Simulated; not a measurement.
What BLYP and CCSD(T) cost for C4H7In

C4H7In (SMILES C#[C][In]([CH3])[CH3]) has 12 atoms, and is taken here as neutral and with spin multiplicity 1. A run at the CCSD(T)/def2-TZVPP level (272 basis functions) took 5.7 min, on 4 threads of an Arm Neoverse V2. Every run below took under ten minutes.

Neighbour distances: In–C 2.12 to 2.14 Å, C–C 1.21 Å, C–H 1.07 to 1.09 Å. Single points, computed with an electronic-structure code. Settings: core potential. Each one ran with 4 threads of an Arm Neoverse V2.

Method      Basis                       Energy (hartree)  Correlation energy (hartree)  HOMO–LUMO gap (eV)  Dipole (D)  Wall time  Notes
BLYP-D4     def2-TZVPP (272 functions)  −346.64944        –                             3.91                –           2.8 s
revPBE-D4   def2-TZVPP (272 functions)  −346.78131        –                             4.09                –           2.4 s
B97M-V      def2-TZVPP (272 functions)  −346.75864        –                             4.29                –           11 s
r²SCAN-D4   def2-TZVPP (272 functions)  −346.72625        –                             4.49                1.14        5.5 s      also forces
HSE06-D4    def2-TZVPP (272 functions)  −346.54877        –                             5.16                –           4.0 s
PBE0-D4     def2-TZVPP (272 functions)  −346.56030        –                             5.92                –           3.7 s
r²SCANh-D4  def2-TZVPP (272 functions)  −346.70563        –                             5.17                –           6.5 s
PBE-QIDH    def2-TZVPP (272 functions)  −346.32846        –                             –                   –           8.0 s      8 frozen orbitals
MP2         def2-QZVPP (520 functions)  −345.93164        −1.17949                      –                   –           31 s       8 frozen orbitals
RPA@PBE     def2-TZVPP (272 functions)  −346.18986        −1.50108                      –                   –           9.5 s      8 frozen orbitals
CCSD(T)     def2-TZVPP (272 functions)  −345.76451        −1.02064                      –                   –           5.7 min    8 frozen orbitals

On like hardware and at like settings, PBE-QIDH/def2-TZVPP took about 2.9 times as long as BLYP-D4/def2-TZVPP, RPA@PBE/def2-TZVPP about 3.4 times and CCSD(T)/def2-TZVPP about 120 times. No ratio to BLYP-D4/def2-TZVPP is drawn for r²SCAN-D4/def2-TZVPP or MP2/def2-QZVPP, since the runs differ in settings.

The CCSD(T)/def2-TZVPP run was launched with:
    dft run in.yaml --threads 4 --pin off --events-out ev --progress --plain --max-ram 10444MiB

Each time is the wall time of a single run on a shared host, where other jobs can slow it. The program was a development build of December 2026, and later builds may differ in speed. Unless noted, its times include a search for a lower state from other starts. The results hold for the settings shown, and need not be converged.
